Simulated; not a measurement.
InGa11P12 at 2 levels of theory: results, times and hardware

The system is an interface cell of composition InGa11P12. A run at the HSE06 level (24 atoms, 4×4×1 k mesh) finished in 13 s, on one NVIDIA GB200 GPU and 8 threads of an Arm Neoverse V2. Every run below took under a minute.

Cell: 24 atoms, edges of 4.156, 4.156 and 36.809 Å, angles of 90°, 90° and 120°. Single point with forces, populations and analysis of states, run with an electronic-structure code. Settings: plane waves to 420 eV with PAW; a 4×4×1 k mesh; no spin polarisation. HSE06 took 13 s on one NVIDIA GB200 GPU and 8 threads of an Arm Neoverse V2. Result: gap 0.89 eV, largest force 0.054 eV/Å.

Another structure of this composition, at the start: 24 atoms, edges of 4.156, 4.156 and 35.839 Å, angles of 90°, 90° and 120°. Relaxation of the atoms and part of the cell, computed with an electronic-structure code. Further output: populations. Settings: plane waves to 420 eV with PAW; a 6×6×1 k mesh; no spin polarisation. PBEsol took 4.2 s on one NVIDIA GB200 GPU and 8 threads of an Arm Neoverse V2. Result: gap 0.22 eV.

The HSE06 run was launched with:
    dft run in.yaml --threads 8 --pin off --max-ram 118750MiB --runs-dir r --events-out ev --progress --plain --backend cuda --devices 0, --max-vram 170GiB

Times are wall-clock times, each measured once on a host shared with other jobs, which makes it rough. Other jobs may have used the GPU too. The times of the program are those of a development build of December 2026. Gaps lie between the cell's highest filled and lowest empty level on the k mesh. The results hold for the settings shown, and need not be converged.
